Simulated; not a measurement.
# Timings for Fe2Pt: PBE, RPA@PBE and more

Fe2Pt has 3 atoms, and is taken here as neutral and with spin multiplicity 5, which need not be its ground state. A run at the RPA@PBE/def2-TZVP level (130 basis functions) finished in 14 s, on 4 threads of an Arm Neoverse V2, building on an earlier run. Every run below took under a minute.

Neighbour distances: Fe–Pt 2.34 to 2.38 Å, Fe–Fe 2.23 Å. Single points, run with an electronic-structure code. Settings: def2-TZVP (130 functions); unrestricted; no search from other starts; core potential; started from an earlier run. Each run used 4 threads of an Arm Neoverse V2.

| Method | Energy (hartree) | Correlation energy (hartree) | Wall time | Notes |
| --- | --- | --- | --- | --- |
| PBE-D4 | −2646.34335 | – | 14 s |  |
| r²SCAN-D4 | −2646.75009 | – | 21 s |  |
| HSE06-D4 | −2646.23412 | – | 44 s |  |
| LC-ωPBE | −2646.28514 | – | 40 s |  |
| PBE0-D4 | −2646.24565 | – | 23 s |  |
| RPA@PBE | −2644.95766 | −2.33877 | 14 s | 10 frozen orbitals |

No ratio to PBE-D4 is drawn for the higher levels, because of a start from an earlier run. ⟨S²⟩ of the unrestricted determinant reaches 7.96, against 6.00 for a pure spin state.

The RPA@PBE run was launched with `dft run in.yaml --threads 4 --pin off --events-out ev --progress --plain --max-ram 3916MiB`.

Times are wall-clock times, each measured once on a host shared with other jobs, which makes it rough. The program was a development build of December 2026, and later builds may differ in speed. The results hold for the settings shown, and need not be converged.
